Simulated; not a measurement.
# How long does CCSD(T) take for CHSeSi2?

CHSeSi2 (SMILES [Si]=C[Si]#[Se+]) has 5 atoms, and is taken here with a charge of +1 and with spin multiplicity 1. A run at the CCSD(T)/def2-TZVP level (159 basis functions) took 29 s, on 2 threads of an Arm Neoverse V2.

Neighbour distances: Si–Se 2.08 Å, Si–C 1.81 Å, C–H 1.09 Å. Single points, computed with an electronic-structure code. Hardware for each run: 2 threads of an Arm Neoverse V2.
- r²SCAN-D4 (def2-SVP, 87 functions; no search from other starts): 1.2 s; energy −3018.32168 hartree
- HF (STO-3G, 42 functions): 0.20 s; energy −2982.47642 hartree

No ratio is drawn from the two times, since the runs differ in settings.

Another geometry was used too. Neighbour distances: Si–Se 2.06 Å, Si–C 1.77 Å, C–H 1.12 Å. Single point, run with an electronic-structure code. Settings: def2-TZVP (159 functions). CCSD(T) (20 frozen orbitals) took 29 s on 2 threads of an Arm Neoverse V2. Result: energy −3016.52510 hartree, correlation energy −0.64869 hartree.

The CCSD(T)/def2-TZVP run was launched with `dft run input.yaml --threads 2 --pin off --max-ram 4350MiB --events-out events.jsonl --progress --plain --runs-dir runs`.

Each time is the wall time of a single run on a host shared with other jobs, which makes it rough. The times of the program are those of a development build of December 2026. Unless noted, its times include a search for a lower state from other starts. Results belong to these settings; their convergence is not shown here.
